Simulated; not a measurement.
# Si24PO46 at 2 levels of theory: results, times and hardware

The system is a supercell of composition Si24PO46 with a charge of +1 per cell. A run at the HSE06 level (71 atoms, 1×1×1 shifted k mesh) needed 4.0 min, on 7 threads of an Arm Neoverse V2.

Starting cell: 71 atoms, edges of 9.902, 9.902 and 10.886 Å, angles of 90°, 90° and 120°, 13.02 Å³ per atom. Relaxation of the atoms, computed with an electronic-structure code. Further output: populations. Settings: plane waves to 420 eV with PAW; a 1×1×1 shifted k mesh; no spin polarisation; symmetry off. PBEsol took 3.9 min on 7 threads of an Arm Neoverse V2. Result: gap 2.49 eV.

Cell: 71 atoms, edges of 9.902, 9.902 and 10.886 Å, angles of 90°, 90° and 120°, 13.02 Å³ per atom. Its atoms' positions may differ from those above. Single point with forces, populations and analysis of states, computed with an electronic-structure code. Settings: plane waves to 420 eV with PAW; a 1×1×1 shifted k mesh; no spin polarisation; symmetry off. HSE06 took 4.0 min on 7 threads of an Arm Neoverse V2. Result: gap 3.86 eV, largest force 0.420 eV/Å.

Each time is the wall time of a single run on a shared host, where other jobs can slow it. The program was a development build of December 2026, and later builds may differ in speed. Gaps lie between the cell's highest filled and lowest empty level on the k mesh. The 1×1×1 mesh is coarse, and a denser one would cost more. Results belong to these settings; their convergence is not shown here.
